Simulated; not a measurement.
# C4H8FN at 2 levels of theory: results, times and hardware

C4H8FN (SMILES C=C(F)N(C)C) has 14 atoms, and is taken here as neutral and with spin multiplicity 1. A run at the r²SCAN-D4/def2-SVP level (124 basis functions) took 1.8 s, on 2 threads of an Intel Xeon at 2.7 GHz.

Neighbour distances: C–F 1.36 Å, C–N 1.37 to 1.45 Å, C–C 1.33 Å, C–H 1.07 to 1.10 Å. Single points, computed with an electronic-structure code. Each one ran with 2 threads of an Intel Xeon at 2.7 GHz.

| Method | Basis | Energy (hartree) | Wall time | Notes |
| --- | --- | --- | --- | --- |
| r²SCAN-D4 | def2-SVP (124 functions) | −311.39786 | 1.8 s | no search from other starts |
| HF | STO-3G (38 functions) | −306.00847 | 0.28 s |  |

No cost ratio is given, since the runs differ in settings.

The r²SCAN-D4/def2-SVP run was launched with `dft run input.yaml --threads 2 --pin off --max-ram 4350MiB --events-out events.jsonl --progress --plain --runs-dir runs`.

Times are wall-clock times, each measured once on a host shared with other jobs, which makes it rough. The times of the program are those of a development build of December 2026. Unless noted, its times include a search for a lower state from other starts. Results belong to these settings; their convergence is not shown here.
